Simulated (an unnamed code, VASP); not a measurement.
# What r²SCAN cost for OsSb2

The system is a periodic cell of composition OsSb2. A relaxation of cell and atoms at the r²SCAN+rVV10 level (6 atoms, 6×6×4 k mesh) needed 2.8 min in the unnamed code, on 2 threads of an Arm Neoverse V1.

Starting cell: 6 atoms, edges of 4.415, 4.415 and 8.891 Å, angles of 117.8°, 117.8° and 62.5°, 21.49 Å³ per atom. Relaxation of cell and atoms, run with the unnamed code. Further output: fields on a grid. Settings: plane waves to 500 eV with PAW; a 6×6×4 k mesh; no spin polarisation. r²SCAN+rVV10 took 2.8 min on 2 threads of an Arm Neoverse V1. Result: relaxed volume 21.56 Å³/atom, no gap.

The cell is the same as at the start above. Single point with forces, stress and fields on a grid, computed with VASP 6.6.1. Settings: plane waves to 600 eV with PAW (Os, Sb); a 6×6×2 k mesh; no spin polarisation; PBEsol. Result: no gap, pressure 0.1 GPa, largest force 0.012 eV/Å.

The r²SCAN+rVV10 run was launched with `dft run input.yaml --threads 2 --pin off --max-ram 2211MiB --backend cpu --events-out ev --progress --plain --runs-dir out`.

Times are wall-clock times, each measured once on a shared host, where other jobs can slow it. The times of the unnamed code are those of a development build of December 2026. The results hold for the settings shown, and need not be converged.
